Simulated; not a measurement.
# What PBE and PBE0 cost for Ga13N14H34

Ga13N14H34 has 61 atoms, and is taken here with a charge of +1 and with spin multiplicity 3, which need not be its ground state. A run at the PBE0-D4/def2-TZVP level (1262 basis functions) needed 2.2 min, on one NVIDIA H100 GPU and 11 threads of an AMD EPYC 7R13 (Zen 3). Every run below took under five minutes.

Neighbour distances: Ga–N 1.93 to 2.06 Å, Ga–H 1.57 to 1.60 Å, N–H 1.03 to 1.04 Å. Single points, run with an electronic-structure code. Settings: def2-TZVP (1262 functions); unrestricted; no search from other starts; density fitting. Each run used one NVIDIA H100 GPU and 11 threads of an AMD EPYC 7R13 (Zen 3).
- PBE-D4 (started from an earlier run): 36 s; energy −25806.34017 hartree
- PBE0-D4: 2.2 min; energy −25806.88076 hartree

No cost ratio is given, since the runs differ in settings.

The PBE0-D4 run was launched with `dft run in.yaml --threads 11 --pin off --events-out ev --progress --plain --max-ram 174080MiB --backend cuda --devices 0, --max-vram 75GiB`.

Times are wall-clock times, each measured once on a host shared with other jobs, which makes it rough. The program was a development build of December 2026, and later builds may differ in speed. The results hold for the settings shown, and need not be converged.
